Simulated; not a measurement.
# BNH4O at 2 levels of theory: results, times and hardware

BNH4O has 7 atoms, and is taken here as neutral and with spin multiplicity 1. A geometry optimisation at the BHLYP-D4/def2-SVP level (62 basis functions) took 35 s, on 1 thread of an Arm Neoverse V1. Every run below took under a minute.

Neighbour distances at the start: B–N 1.37 Å, O–H 0.96 to 0.98 Å, N–H 1.01 Å. No bond of normal length joins BNH2 and H2O, which come within 2.39 Å. Geometry optimisation, run with an electronic-structure code. Settings: def2-SVP (62 functions). BHLYP-D4 took 35 s on 1 thread of an Arm Neoverse V1. Result: energy −156.96488 hartree, dipole 4.23 D.

Neighbour distances at the start: B–N 1.38 Å, O–H 0.97 to 0.99 Å, N–H 1.02 Å. No bond of normal length joins BNH2 and H2O, which come within 2.39 Å. Geometry optimisation, computed with an electronic-structure code. Settings: def2-SVP (62 functions). r²SCAN-D4 took 32 s on 1 thread of an Arm Neoverse N1. Result: energy −156.95349 hartree, dipole 2.49 D.

The BHLYP-D4 run was launched with `dft run input.yaml --threads 1 --pin off --max-ram 2048MiB --backend cpu --events-out ev --progress --plain --runs-dir out`.

Times are wall-clock times, each measured once on a shared host, where other jobs can slow it. The program was a development build of December 2026, and later builds may differ in speed. Unless noted, its times include a search for a lower state from other starts. The results hold for the settings shown, and need not be converged.
